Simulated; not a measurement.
Timings for ZrHCl4F: PBE and BHLYP

ZrHCl4F has 7 atoms, and is taken here as neutral and with spin multiplicity 1. A geometry optimisation at the BHLYP-D4/def2-SVP level (122 basis functions) took 23 s, on 4 threads of an Arm Neoverse V2. Every run below took under a minute.

Neighbour distances at the start: Zr–Cl 2.31 to 2.48 Å, F–H 0.92 Å. No bond of normal length joins ZrCl4 and HF, which come within 2.57 Å. Geometry optimisation, run with an electronic-structure code. Settings: def2-SVP (122 functions); core potential. BHLYP-D4 took 23 s on 4 threads of an Arm Neoverse V2. Result: energy −1987.85617 hartree, dipole 2.78 D.

Neighbour distances at the start: Zr–Cl 2.32 to 2.48 Å, F–H 0.93 Å. No bond of normal length joins ZrCl4 and HF, which come within 2.57 Å. Geometry optimisation, run with an electronic-structure code. Settings: def2-SVP (122 functions); core potential. PBE took 19 s on 4 threads of an Intel Xeon Platinum 8259CL (Cascade Lake). Result: energy −1987.14305 hartree, dipole 1.85 D.

The BHLYP-D4 run was launched with:
    dft run input.yaml --threads 4 --pin off --max-ram 5120MiB --backend cpu --events-out ev --progress --plain --runs-dir out

Each time is the wall time of a single run on a shared host, where other jobs can slow it. The times of the program are those of a development build of December 2026. Unless noted, its times include a search for a lower state from other starts. The results hold for the settings shown, and need not be converged.
